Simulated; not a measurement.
# How long does r²SCAN take for C4H6S?

C4H6S (SMILES C=C(C)C=S) has 11 atoms, and is taken here as neutral and with spin multiplicity 3, which need not be its ground state. A run at the r²SCAN-D4/def2-SVP level (104 basis functions) finished in 2.0 s, on 2 threads of an Intel Xeon 6975P-C (Granite Rapids). Every run below took under a minute.

Neighbour distances: C–S 1.63 Å, C–C 1.34 to 1.50 Å, C–H 1.08 to 1.09 Å. Single point, computed with an electronic-structure code. Settings: def2-SVP (104 functions); unrestricted; no search from other starts. r²SCAN-D4 took 2.0 s on 2 threads of an Intel Xeon 6975P-C (Granite Rapids). Result: energy −553.76786 hartree.

Another geometry was used too. Neighbour distances: C–S 1.62 Å, C–C 1.34 to 1.49 Å, C–H 1.08 to 1.09 Å. Single point, computed with an electronic-structure code. Settings: pcseg-1 (104 functions); unrestricted. B97M-V took 32 s on 1 thread of an Arm Neoverse V1. Result: energy −553.95786 hartree.

The r²SCAN-D4/def2-SVP run was launched with `dft run input.yaml --threads 2 --pin off --max-ram 5220MiB --events-out events.jsonl --progress --plain --runs-dir runs`.

Times are wall-clock times, each measured once on a host shared with other jobs, which makes it rough. The times of the program are those of a development build of December 2026. Unless noted, its times include a search for a lower state from other starts. Results belong to these settings; their convergence is not shown here.
